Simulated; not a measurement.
# Timings for C2H12N2Si2W: PBE, PBE0 and more

C2H12N2Si2W has 19 atoms, and is taken here as neutral and with spin multiplicity 3, which need not be its ground state. A run at the PBE0-D4/def2-TZVP level (310 basis functions) took 2.2 min, on 4 threads of an Arm Neoverse V1. Every run below took under five minutes.

Neighbour distances include: W–N 1.76 Å, W–C 2.12 Å, Si–C 1.88 Å, Si–H 1.49 to 1.50 Å. Single points, run with an electronic-structure code. Settings: def2-TZVP (310 functions); unrestricted; no search from other starts; core potential. Hardware for each run: 4 threads of an Arm Neoverse V1.

| Method | Energy (hartree) | Wall time | Notes |
| --- | --- | --- | --- |
| PBE-D4 | −838.55206 | 14 s | started from an earlier run |
| r²SCAN-D4 | −838.91726 | 30 s | started from an earlier run |
| PBE0-D4 | −838.55469 | 2.2 min |  |

No ratio to PBE-D4 is drawn for r²SCAN-D4 or PBE0-D4, because of different settings or a start from an earlier run.

The PBE0-D4 run was launched with `dft run in.yaml --threads 4 --pin off --events-out ev --progress --plain --max-ram 4787MiB`.

Times are wall-clock times, each measured once on a shared host, where other jobs can slow it. The program was a development build of December 2026, and later builds may differ in speed. The results hold for the settings shown, and need not be converged.
